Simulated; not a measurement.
# What HF and r²SCAN cost for CH2BLiZn

CH2BLiZn has 6 atoms, and is taken here as neutral and with spin multiplicity 1. A run at the r²SCAN-D4/def2-SVP level (78 basis functions) finished in 1.5 s, on 2 threads of an Arm Neoverse V1. Every run below took under ten seconds.

Neighbour distances: Li–Zn 2.64 Å, B–C 1.40 Å, Li–B 2.01 Å, C–H 1.09 Å. Single points, run with an electronic-structure code. Hardware for each run: 2 threads of an Arm Neoverse V1.
- r²SCAN-D4 (def2-SVP, 78 functions; no search from other starts): 1.5 s; energy −1850.59436 hartree
- HF (STO-3G, 35 functions): 0.44 s; energy −1827.40624 hartree

No cost ratio is given, since the runs differ in settings.

The r²SCAN-D4/def2-SVP run was launched with `dft run input.yaml --threads 2 --pin off --max-ram 4350MiB --events-out events.jsonl --progress --plain --runs-dir runs`.

Each time is the wall time of a single run on a shared host, where other jobs can slow it. The program was a development build of December 2026, and later builds may differ in speed. Unless noted, its times include a search for a lower state from other starts. Results belong to these settings; their convergence is not shown here.
